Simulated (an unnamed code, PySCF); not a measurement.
The cost of calculations on B2NH5O

B2NH5O (SMILES BOBN) has 9 atoms, and is taken here as neutral and with spin multiplicity 1.

Neighbour distances: B–O 1.35 to 1.39 Å, B–N 1.39 Å, N–H 1.01 Å, B–H 1.21 Å. NMR calculations, computed with PySCF 2.14.0 (with in-house routines). Settings: pcSseg-2 (214 functions); density fitting. Each run used 1 thread of an Arm Neoverse V1.

Method   Mean H shielding (ppm)  HOMO–LUMO gap (eV)  Wall time
OPBE     26.60                   5.30                22 s
PBE      26.53                   5.18                21 s
B3LYP    26.92                   7.25                15 s
LC-ωPBE  26.78                   12.75               25 s
PBE0     26.71                   7.69                14 s

On like hardware and at like settings, PBE0 took about 0.69 times as long as PBE. A ratio under one can come from fewer iterations or a quieter host.

Another geometry was used too. Neighbour distances: B–O 1.35 to 1.39 Å, B–N 1.40 Å, N–H 1.02 Å, B–H 1.21 to 1.22 Å. Single points, computed with the unnamed code. Each one ran with 2 threads of an Arm Neoverse V1.

Method   Basis                       Energy (hartree)  Correlation energy (hartree)  HOMO–LUMO gap (eV)  Dipole (D)  Notes
PBE0     def2-TZVPD (196 functions)  −182.64712        –                             7.42                2.22        also forces
CCSD(T)  def2-TZVP (154 functions)   −182.48219        −0.69222                      –                   –           4 frozen orbitals

Another geometry was used too. Neighbour distances: B–O 1.29 to 1.32 Å, B–N 1.40 Å, N–H 1.00 to 1.01 Å, B–H 1.18 to 1.19 Å. Single point, run with the unnamed code. Settings: def2-SVP (81 functions); no search from other starts. r²SCAN-D4 result: energy −182.54782 hartree.

The CCSD(T)/def2-TZVP run was launched with:
    dft run input.yaml --threads 2 --pin off --max-ram 4350MiB --events-out events.jsonl --progress --plain --runs-dir runs

Times are wall-clock times, each measured once on a host shared with other jobs, which makes it rough. The unnamed code was a development build of December 2026. The results hold for the settings shown, and need not be converged.
